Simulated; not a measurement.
The cost of calculations on SnHCl2

SnHCl2 has 4 atoms, and is taken here as neutral and with spin multiplicity 2. A run at the MP2/def2-TZVP level (130 basis functions) took 5.4 s, on 1 thread of an Arm Neoverse V2. Every run below took under a minute.

Neighbour distances: Sn–Cl 2.36 Å, Sn–H 1.75 Å. Single points, run with an electronic-structure code. Settings: def2-TZVP (130 functions); unrestricted; core potential. Each one ran with 1 thread of an Arm Neoverse V2.

Method   Energy (hartree)  Correlation energy (hartree)  Wall time  Notes
PBE      −1135.01271       –                             4.8 s
r²SCAN   −1135.41359       –                             14 s
HF       −1133.03256       –                             4.5 s
B3LYP    −1135.49468       –                             8.1 s
PBE0-D4  −1135.09686       –                             7.5 s
ωB97M-V  −1135.29381       –                             27 s
MP2      −1133.69627       −0.66370                      5.4 s      14 frozen orbitals

No ratio to PBE is drawn for the higher levels, because of different settings or searches for a lower state.

The MP2 run was launched with:
    dft run job.yaml --threads 1 --pin off --max-ram 3480MiB --events-out events.jsonl --progress --plain --runs-dir runs

Times are wall-clock times, each measured once on a shared host, where other jobs can slow it. The program was a development build of December 2026, and later builds may differ in speed. Unless noted, its times include a search for a lower state from other starts. Results belong to these settings; their convergence is not shown here.
